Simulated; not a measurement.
# The cost of calculations on SnSi2HF

SnSi2HF has 5 atoms, and is taken here as neutral and with spin multiplicity 1. A run at the r²SCAN-D4/def2-SVP level (81 basis functions) finished in 1.4 s, on 2 threads of an Intel Xeon Platinum 8259CL (Cascade Lake).

Neighbour distances: Sn–Si 2.68 to 3.10 Å, Sn–F 2.15 Å, Si–Si 2.18 Å, Si–H 1.49 Å. Single points, run with an electronic-structure code. Each run used 2 threads of an Intel Xeon Platinum 8259CL (Cascade Lake).
- r²SCAN-D4 (def2-SVP, 81 functions; no search from other starts; core potential): 1.4 s; energy −893.41011 hartree, HOMO–LUMO gap 2.25 eV
- HF (STO-3G, 51 functions): 1.1 s; energy −6632.89542 hartree

No ratio is drawn from the two times, since the runs differ in settings.

The r²SCAN-D4/def2-SVP run was launched with `dft run input.yaml --threads 2 --pin off --max-ram 4350MiB --events-out events.jsonl --progress --plain --runs-dir runs`.

Each time is the wall time of a single run on a host shared with other jobs, which makes it rough. The times of the program are those of a development build of December 2026. Unless noted, its times include a search for a lower state from other starts. Results belong to these settings; their convergence is not shown here.
